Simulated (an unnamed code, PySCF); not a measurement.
# How long does CCSD(T) take for C5H4FN?

C5H4FN (SMILES C=CC(C#N)=CF) has 11 atoms, and is taken here as neutral and with spin multiplicity 1. A run at the CCSD(T)/def2-SVP level (118 basis functions) needed 25 s in the unnamed code, on 2 threads of an Arm Neoverse V1.

Neighbour distances: C–F 1.33 Å, C–N 1.15 Å, C–C 1.33 to 1.46 Å, C–H 1.08 Å. TDDFT calculations with polarisability, run with PySCF 2.14.0 (with in-house routines). Settings: density fitting. Each run used 1 thread of an Arm Neoverse V1.

| Method | Basis | Lowest singlet excitation (eV) | HOMO–LUMO gap (eV) | Notes |
| --- | --- | --- | --- | --- |
| HCTH407 | 6-311G** (150 functions) | 5.02 | 3.77 | 1 singlet; continuum solvent, chloroform |
| PBE0 | def2-SVPD (175 functions) | 5.55 | 5.64 | 6 singlets and 2 triplets; also fields on a grid |

Another geometry was used too. Neighbour distances: C–F 1.33 Å, C–N 1.17 Å, C–C 1.35 to 1.47 Å, C–H 1.10 Å. Single points, run with the unnamed code. Hardware for each run: 2 threads of an Arm Neoverse V1.

| Method | Basis | Energy (hartree) | Correlation energy (hartree) | Wall time | Notes |
| --- | --- | --- | --- | --- | --- |
| MP2 | def2-TZVPP (273 functions) | −346.84609 | −1.21689 | 11 s | 7 frozen orbitals |
| CCSD(T) | def2-SVP (118 functions) | −346.28968 | −1.06340 | 25 s | 7 frozen orbitals |

No ratio is drawn from the two times, since the runs differ in settings.

Neighbour distances: C–F 1.33 Å, C–N 1.15 Å, C–C 1.33 to 1.46 Å, C–H 1.08 Å. Single point, computed with the unnamed code. Settings: def2-SVP (118 functions); no search from other starts. r²SCAN-D4 took 2.6 s on 2 threads of an Arm Neoverse V1. Result: energy −347.01440 hartree.

The CCSD(T)/def2-SVP run was launched with `dft run input.yaml --threads 2 --pin off --max-ram 4350MiB --events-out events.jsonl --progress --plain --runs-dir runs`.

Times are wall-clock times, each measured once on a shared host, where other jobs can slow it. The times of the unnamed code are those of a development build of December 2026. Unless noted, its times include a search for a lower state from other starts. Results belong to these settings; their convergence is not shown here.
